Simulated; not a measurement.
# How long does r²SCAN take for B2GeHBr?

B2GeHBr (SMILES B=[B][Ge][Br]) has 5 atoms, and is taken here as neutral and with spin multiplicity 3, which need not be its ground state. A run at the r²SCAN-D4/def2-SVP level (97 basis functions) finished in 2.0 s, on 2 threads of an Intel Xeon 6975P-C (Granite Rapids). Every run below took under ten seconds.

Neighbour distances: Ge–Br 2.40 Å, B–Ge 2.04 Å, B–B 1.49 Å, B–H 1.16 Å. Single points, computed with an electronic-structure code. Settings: unrestricted. Each run used 2 threads of an Intel Xeon 6975P-C (Granite Rapids).
- r²SCAN-D4 (def2-SVP, 97 functions; no search from other starts): 2.0 s; energy −4700.69653 hartree
- HF (STO-3G, 47 functions): 1.6 s; energy −4645.61784 hartree

No ratio is drawn from the two times, since the runs differ in settings. ⟨S²⟩ of the unrestricted determinant reaches 2.18, against 2.00 for a pure spin state.

The r²SCAN-D4/def2-SVP run was launched with `dft run input.yaml --threads 2 --pin off --max-ram 4350MiB --events-out events.jsonl --progress --plain --runs-dir runs`.

Each time is the wall time of a single run on a host shared with other jobs, which makes it rough. The times of the program are those of a development build of December 2026. Unless noted, its times include a search for a lower state from other starts. Results belong to these settings; their convergence is not shown here.
